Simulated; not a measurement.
# How long does CCSD(T) take for CH4BNa?

CH4BNa has 7 atoms, and is taken here as neutral and with spin multiplicity 1. A run at the CCSD(T)/def2-TZVPP level (150 basis functions) finished in 14 s, on 2 threads of an Arm Neoverse V2. Every run below took under a minute.

Neighbour distances include: Na–C 2.42 Å, Na–B 2.51 Å, B–C 1.46 Å, C–H 1.09 Å. Single points, run with an electronic-structure code. Settings: def2-TZVPP (150 functions). Hardware for each run: 2 threads of an Arm Neoverse V2.
- PBE-D4: 1.1 s; energy −227.44446 hartree
- r²SCAN-D4: 2.5 s; energy −227.58684 hartree
- B3LYP-D4: 1.6 s; energy −227.69470 hartree
- PBE0-D4: 1.5 s; energy −227.47256 hartree, HOMO–LUMO gap 4.00 eV
- ωB97M-V: 6.0 s; energy −227.60267 hartree
- CCSD(T) (3 frozen orbitals): 14 s; energy −227.25005 hartree, correlation energy −0.51782 hartree

On like hardware and at like settings, r²SCAN-D4 took about 2.1 times as long as PBE-D4, ωB97M-V about 5.2 times and CCSD(T) about 12 times.

The CCSD(T) run was launched with `dft run in.yaml --threads 2 --pin off --events-out ev --progress --plain --max-ram 4352MiB`.

Each time is the wall time of a single run on a shared host, where other jobs can slow it. The times of the program are those of a development build of December 2026. Unless noted, its times include a search for a lower state from other starts. The results hold for the settings shown, and need not be converged.
